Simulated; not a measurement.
# What HF and r²SCAN cost for C2H7InO

C2H7InO (SMILES [InH3-][O+]1CC1) has 11 atoms, and is taken here as neutral and with spin multiplicity 1. A run at the r²SCAN-D4/def2-SVP level (103 basis functions) needed 2.3 s, on 2 threads of an Arm Neoverse V1. Every run below took under ten seconds.

Neighbour distances include: In–O 2.41 Å, C–O 1.40 Å, C–C 1.46 Å, In–H 1.69 to 1.71 Å. Single points, run with an electronic-structure code. Each run used 2 threads of an Arm Neoverse V1.

| Method | Basis | Energy (hartree) | Wall time | Notes |
| --- | --- | --- | --- | --- |
| r²SCAN-D4 | def2-SVP (103 functions) | −345.55191 | 2.3 s | no search from other starts; core potential |
| HF | STO-3G (49 functions) | −5835.54793 | 0.42 s |  |

No ratio is drawn from the two times, since the runs differ in settings.

The r²SCAN-D4/def2-SVP run was launched with `dft run input.yaml --threads 2 --pin off --max-ram 4350MiB --events-out events.jsonl --progress --plain --runs-dir runs`.

Each time is the wall time of a single run on a host shared with other jobs, which makes it rough. The times of the program are those of a development build of December 2026. Unless noted, its times include a search for a lower state from other starts. The results hold for the settings shown, and need not be converged.
